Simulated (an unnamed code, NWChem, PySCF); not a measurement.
# B2H6S2 at 16 levels of theory: results, times and hardware

B2H6S2 has 10 atoms, and is taken here as neutral and with spin multiplicity 1. A run at the CCSD(T)/def2-TZVPP level (230 basis functions) needed 3.2 min in the unnamed code, on 4 threads of an Arm Neoverse V2, building on an earlier run.

Neighbour distances: B–S 1.98 Å, S–H 1.37 Å, B–H 1.22 Å. Single points, computed with the unnamed code. Settings: no search from other starts; started from an earlier run. Hardware for each run: 4 threads of an Arm Neoverse V2.

| Method | Basis | Energy (hartree) | Correlation energy (hartree) | HOMO–LUMO gap (eV) | Wall time | Notes |
| --- | --- | --- | --- | --- | --- | --- |
| BLYP-D4 | def2-TZVP (172 functions) | −849.73662 | – | 5.77 | 1.2 s |  |
| PBE-D4 | def2-TZVP (172 functions) | −849.34234 | – | 5.82 | 1.2 s |  |
| r²SCAN-D4 | def2-TZVP (172 functions) | −849.67999 | – | 6.44 | 2.7 s |  |
| HF | def2-TZVP (172 functions) | −847.98063 | – | 13.87 | 0.80 s |  |
| HSE06-D4 | def2-TZVP (172 functions) | −849.40529 | – | 7.16 | 1.6 s |  |
| r²SCANh-D4 | def2-TZVP (172 functions) | −849.67601 | – | 7.20 | 3.1 s |  |
| ωB97X-V | def2-TZVP (172 functions) | −849.63880 | – | 12.30 | 4.6 s |  |
| B2PLYP | def2-TZVP (172 functions) | −849.44360 | – | – | 2.8 s | 12 frozen orbitals |
| MP2 | def2-TZVP (172 functions) | −848.56902 | −0.58839 | – | 1.2 s | 12 frozen orbitals |
| RPA@PBE | def2-TZVP (172 functions) | −848.97340 | −1.04105 | – | 2.5 s | 12 frozen orbitals |
| CCSD(T) | def2-TZVPP (230 functions) | −848.68108 | −0.69887 | – | 3.2 min | 12 frozen orbitals |

No ratio to PBE-D4/def2-TZVP is drawn for the higher levels, because of different settings or a start from an earlier run.

Another geometry was used too. Neighbour distances: B–S 1.97 Å, S–H 1.35 Å, B–H 1.21 Å. NMR calculations, run with PySCF 2.14.0 (with in-house routines). Settings: pcSseg-1 (112 functions); density fitting. Each run used 1 thread of an Arm Neoverse V1.

| Method | Mean H shielding (ppm) | HOMO–LUMO gap (eV) | Notes |
| --- | --- | --- | --- |
| KT2 | 27.93 | 6.00 |  |
| PBE0 | 28.12 | 8.07 | also field gradients and fields on a grid |

Another geometry was used too. Neighbour distances: B–S 1.96 Å, S–H 1.35 Å, B–H 1.20 Å. Single points with forces, computed with NWChem 7.3.0.

| Method | Basis | Energy (hartree) | Correlation energy (hartree) | HOMO–LUMO gap (eV) | Dipole (D) | Hardware | Notes |
| --- | --- | --- | --- | --- | --- | --- | --- |
| PBE | 6-31G* (76 functions) | −849.23579 | – | 6.36 | 2.29 | 1 thread, Intel Xeon Platinum 8259CL (Cascade Lake) |  |
| r²SCAN | cc-pVTZ (212 functions) | −849.68787 | – | 6.65 | 2.10 | 1 thread, Intel Xeon Platinum 8375C (Ice Lake) |  |
| B3LYP | 6-31G* (80 functions) | −849.72591 | – | 8.14 | 2.26 | 1 thread, AMD EPYC 7R43 (Zen 3) | Cartesian functions |
| MP2 | 3-21G (56 functions) | −843.91990 | −0.24661 | – | – | 1 thread, AMD EPYC 7R43 (Zen 3) | 12 frozen orbitals |

No ratio to PBE/6-31G* is drawn for r²SCAN/cc-pVTZ, B3LYP/6-31G* or MP2/3-21G, since the runs differ in hardware and settings.

The CCSD(T)/def2-TZVPP run was launched with `dft run in.yaml --threads 4 --pin off --events-out ev --progress --plain --max-ram 3916MiB`.

Times are wall-clock times, each measured once on a host shared with other jobs, which makes it rough. The unnamed code was a development build of December 2026, and later builds may differ in speed. Results belong to these settings; their convergence is not shown here.
